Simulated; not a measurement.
# LiAlSi2H2O7 at 2 levels of theory: results, times and hardware

The system is a periodic cell of composition LiAlSi2H2O7. A run at the r²SCAN level (26 atoms, 5×4×3 k mesh) needed 3.9 min, on 1 thread of an Arm Neoverse V2. Every run below took under five minutes.

Cell: 26 atoms, space group P1, edges of 5.063, 7.644 and 8.512 Å, angles of 68.5°, 87.7° and 87.1°, 11.78 Å³ per atom. Single points with forces, stress, populations and field gradients, run with an electronic-structure code. Settings: a 5×4×3 k mesh; no spin polarisation. Hardware for each run: 1 thread of an Arm Neoverse V2.
- PBE (plane waves to 420 eV with PAW): 2.1 min; gap 4.00 eV, pressure −0.1 GPa, largest force 0.228 eV/Å
- r²SCAN (plane waves to 500 eV with PAW): 3.9 min; gap 4.57 eV, pressure −4.4 GPa, largest force 0.650 eV/Å

No cost ratio is given, since the runs differ in settings.

The r²SCAN run was launched with `dft run input.yaml --threads 1 --pin off --max-ram 2560MiB --backend cpu --events-out ev --progress --plain --runs-dir out`.

Times are wall-clock times, each measured once on a host shared with other jobs, which makes it rough. The times of the program are those of a development build of December 2026. Gaps are read on the k mesh, which can miss the band edges. Results belong to these settings; their convergence is not shown here.
